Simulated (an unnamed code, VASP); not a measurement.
LuPbBr5: PBEsol and r²SCAN

The system is a crystal of composition LuPbBr5. A relaxation of cell and atoms at the r²SCAN+rVV10 level (7 atoms, 6×6×4 k mesh) needed 45 s in the unnamed code, on 4 threads of an Arm Neoverse V2.

Starting cell: 7 atoms, space group P4/mmm, edges of 4.980, 4.980 and 7.658 Å, angles of 90°, 27.13 Å³ per atom. Relaxation of cell and atoms, computed with the unnamed code. Settings: plane waves to 500 eV with PAW; a 6×6×4 k mesh; no spin polarisation. r²SCAN+rVV10 took 45 s on 4 threads of an Arm Neoverse V2. Result: relaxed volume 27.71 Å³/atom, gap 1.19 eV.

The cell is the same as at the start above. Single point with forces and stress, computed with VASP 6.6.1. Settings: plane waves to 520 eV with PAW (Br, Lu, Pb_d); a 4×4×2 k mesh; no spin polarisation; PBEsol. Result: gap 0.77 eV, pressure 0.0 GPa, largest force 0.006 eV/Å.

A busy host probably lengthened the run of PBEsol.

The r²SCAN+rVV10 run was launched with:
    dft run input.yaml --threads 4 --pin off --max-ram 4608MiB --backend cpu --events-out ev --progress --plain --runs-dir out

Times are wall-clock times, each measured once on a shared host, where other jobs can slow it. The times of the unnamed code are those of a development build of December 2026. Gaps are read on the k mesh, which can miss the band edges. The results hold for the settings shown, and need not be converged.
